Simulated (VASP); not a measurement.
# What LDA and r²SCAN cost for BaSr3

The system is a crystal of composition BaSr3. A relaxation of cell and atoms at the r²SCAN-D4 level (4 atoms, 4×4×4 k mesh) needed 12 min in VASP, with 1 MPI rank on an Intel Xeon.

Starting cell: 4 atoms, space group Fm-3m, edges of 6.894 Å, angles of 60°, 57.93 Å³ per atom. Relaxations of cell and atoms, run with VASP 6.6.1. Settings: no spin polarisation.

| Method | Basis | k mesh | Relaxed volume (Å³/atom) | Gap (eV) | Wall time | Hardware |
| --- | --- | --- | --- | --- | --- | --- |
| LDA | PAW (Ba_sv, Sr_sv), 500 eV | 4×4×4 | 49.20 | none | 1.8 min | 1 MPI rank, Intel Xeon (Emerald Rapids) |
| PBEsol | PAW (Ba_sv, Sr_sv), 500 eV | 8×8×8 | 53.21 | none | 8.3 min | 1 MPI rank, Intel Xeon |
| r²SCAN-D4 | PAW (Ba_sv, Sr_sv), 550 eV | 4×4×4 | 56.54 | none | 12 min | 1 MPI rank, Intel Xeon |

No ratio to LDA is drawn for r²SCAN-D4, since the runs differ in hardware and settings. The time of r²SCAN-D4 includes a first relaxation with PBE, which took 2.1 min.

Each step of the r²SCAN-D4 run was launched with `mpirun -np 1 vasp_std > vasp.out`.

Times are wall-clock times, each measured once on a host shared with other jobs, which makes it rough. The results hold for the settings shown, and need not be converged.
